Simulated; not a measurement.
# How long does PBE0 take for TiSiH4O2ClF?

TiSiH4O2ClF has 10 atoms, and is taken here as neutral and with spin multiplicity 1. A geometry optimisation at the PBE0-D4/def2-SVP level (129 basis functions) finished in 44 s, on 4 threads of an Intel Xeon at 2.8 GHz (Skylake/Cascade Lake).

Neighbour distances at the start include: Ti–Cl 2.37 Å, Ti–Si 3.20 Å, Ti–F 1.83 Å, Ti–O 1.92 Å. Geometry optimisation, computed with an electronic-structure code. Settings: def2-SVP (129 functions). PBE0-D4 took 44 s on 4 threads of an Intel Xeon at 2.8 GHz (Skylake/Cascade Lake). Result: energy −1850.88051 hartree, dipole 3.57 D.

Neighbour distances at the start include: Ti–Cl 2.37 Å, Ti–Si 3.19 Å, Ti–F 1.83 Å, Ti–O 1.92 Å. Geometry optimisation, run with an electronic-structure code. Settings: def2-SVP (129 functions). PBE took 73 s on 2 threads of an Arm Neoverse V2. Result: energy −1850.80888 hartree, dipole 3.36 D.

The PBE0-D4 run was launched with `dft run input.yaml --threads 4 --pin off --max-ram 5120MiB --backend cpu --events-out ev --progress --plain --runs-dir out`.

Times are wall-clock times, each measured once on a shared host, where other jobs can slow it. The program was a development build of December 2026, and later builds may differ in speed. Unless noted, its times include a search for a lower state from other starts. Results belong to these settings; their convergence is not shown here.
